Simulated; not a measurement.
# Timings for AlBSi2H7O3Cl3: PBE, CCSD(T) and more

AlBSi2H7O3Cl3 has 17 atoms, and is taken here as neutral and with spin multiplicity 1. A run at the CCSD(T)/def2-TZVPP level (474 basis functions) took 40 s, on one NVIDIA H100 GPU and 4 threads of an AMD EPYC 7R13 (Zen 3).

Neighbour distances include: Al–Cl 2.23 Å, B–Cl 1.77 to 2.12 Å, Si–O 1.63 Å, Al–O 1.67 to 1.87 Å. The geometry need not be a minimum. Single points, run with an electronic-structure code.

| Method | Basis | Energy (hartree) | Correlation energy (hartree) | HOMO–LUMO gap (eV) | Wall time | Hardware | Notes |
| --- | --- | --- | --- | --- | --- | --- | --- |
| LDA | def2-TZVPP (474 functions) | −2447.60903 | – | – | 7.5 s | 1 × NVIDIA H100 + 4 threads, AMD EPYC 7R13 (Zen 3) |  |
| PBE-D4 | def2-TZVPP (474 functions) | −2456.07468 | – | – | 6.0 s | 1 × NVIDIA H100 + 4 threads, AMD EPYC 7R13 (Zen 3) |  |
| B97M-V | def2-TZVPP (474 functions) | −2456.74144 | – | – | 9.5 s | 1 × NVIDIA H100 + 4 threads, AMD EPYC 7R13 (Zen 3) |  |
| r²SCAN-D4 | def2-TZVPP (474 functions) | −2457.07345 | – | – | 5.5 s | 1 × NVIDIA H100 + 4 threads, AMD EPYC 7R13 (Zen 3) |  |
| HF | STO-3G (81 functions) | −2424.35167 | – | – | 0.65 s | 4 threads, AMD EPYC 7R13 (Zen 3) |  |
| B3LYP-D4 | def2-TZVPP (474 functions) | −2457.50316 | – | – | 8.0 s | 1 × NVIDIA H100 + 4 threads, AMD EPYC 7R13 (Zen 3) |  |
| PBE0-D4 | def2-TZVPP (474 functions) | −2456.27984 | – | 8.21 | 10 s | 1 × NVIDIA H100 + 4 threads, AMD EPYC 7R13 (Zen 3) |  |
| ωB97M-V | def2-TZVPP (474 functions) | −2457.16177 | – | – | 8.5 s | 1 × NVIDIA H100 + 4 threads, AMD EPYC 7R13 (Zen 3) |  |
| B2PLYP | def2-TZVPP (474 functions) | −2456.44686 | – | – | 9.0 s | 1 × NVIDIA H100 + 4 threads, AMD EPYC 7R13 (Zen 3) | 34 frozen orbitals |
| MP2 | def2-QZVPP (858 functions) | −2454.19211 | −1.85537 | – | 8.0 s | 1 × NVIDIA H100 + 4 threads, AMD EPYC 7R13 (Zen 3) | 34 frozen orbitals |
| RPA@PBE | def2-TZVPP (474 functions) | −2454.91300 | −2.78422 | – | 8.5 s | 1 × NVIDIA H100 + 4 threads, AMD EPYC 7R13 (Zen 3) | 34 frozen orbitals |
| CCSD(T) | def2-TZVPP (474 functions) | −2454.12371 | −1.86367 | – | 40 s | 1 × NVIDIA H100 + 4 threads, AMD EPYC 7R13 (Zen 3) | 34 frozen orbitals |

No ratio to PBE-D4/def2-TZVPP is drawn for the higher levels, because of different settings or a GPU on a shared host.

The CCSD(T)/def2-TZVPP run was launched with `dft run in.yaml --threads 4 --pin off --events-out ev --progress --plain --max-ram 66560MiB --backend cuda --devices 0, --max-vram 37GiB`.

Each time is the wall time of a single run on a shared host, where other jobs can slow it. Other jobs may have used the GPU too. The times of the program are those of a development build of December 2026. Unless noted, its times include a search for a lower state from other starts. The results hold for the settings shown, and need not be converged.
